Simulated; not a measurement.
# The cost of calculations on Ti2H4

Ti2H4 has 6 atoms, and is taken here as neutral and with spin multiplicity 5, which need not be its ground state. A run at the RPA@PBE/def2-TZVP level (114 basis functions) needed 7.5 s, on 4 threads of an Intel Xeon Platinum 8488C (Sapphire Rapids), building on an earlier run. Every run below took under a minute.

Neighbour distances: Ti–Ti 2.37 Å, Ti–H 1.81 to 1.92 Å. Single points, run with an electronic-structure code. Settings: unrestricted; no search from other starts. Each run used 4 threads of an Intel Xeon Platinum 8488C (Sapphire Rapids).

| Method | Basis | Energy (hartree) | Correlation energy (hartree) | Wall time | Notes |
| --- | --- | --- | --- | --- | --- |
| BLYP-D4 | def2-TZVP (114 functions) | −1701.25341 | – | 3.1 s | started from an earlier run |
| PBE-D4 | def2-TZVP (114 functions) | −1700.74990 | – | 3.2 s | started from an earlier run |
| B97M-V | def2-TZVP (114 functions) | −1700.78676 | – | 16 s | started from an earlier run |
| r²SCAN-D4 | def2-TZVP (114 functions) | −1701.13472 | – | 6.5 s | started from an earlier run |
| HF | 6-31G (62 functions) | −1698.94321 | – | 1.6 s |  |
| B3LYP-D4 | 6-31G (62 functions) | −1701.08117 | – | 4.3 s |  |
| CAM-B3LYP-D4 | def2-TZVP (114 functions) | −1701.24489 | – | 9.0 s | started from an earlier run |
| HSE06-D4 | def2-TZVP (114 functions) | −1700.76577 | – | 8.5 s | started from an earlier run |
| B2PLYP | def2-TZVP (114 functions) | −1700.79302 | – | 15 s | 10 frozen orbitals; started from an earlier run |
| RPA@PBE | def2-TZVP (114 functions) | −1700.09494 | −1.18897 | 7.5 s | 10 frozen orbitals; started from an earlier run |

At the same numerical settings on the same kind of machine, B3LYP-D4/6-31G took about 2.6 times as long as HF/6-31G. No ratio to HF/6-31G is drawn for the other higher levels, since the runs differ in settings.

The RPA@PBE/def2-TZVP run was launched with `dft run in.yaml --threads 4 --pin off --events-out ev --progress --plain --max-ram 3916MiB`.

Times are wall-clock times, each measured once on a shared host, where other jobs can slow it. The times of the program are those of a development build of December 2026. The results hold for the settings shown, and need not be converged.
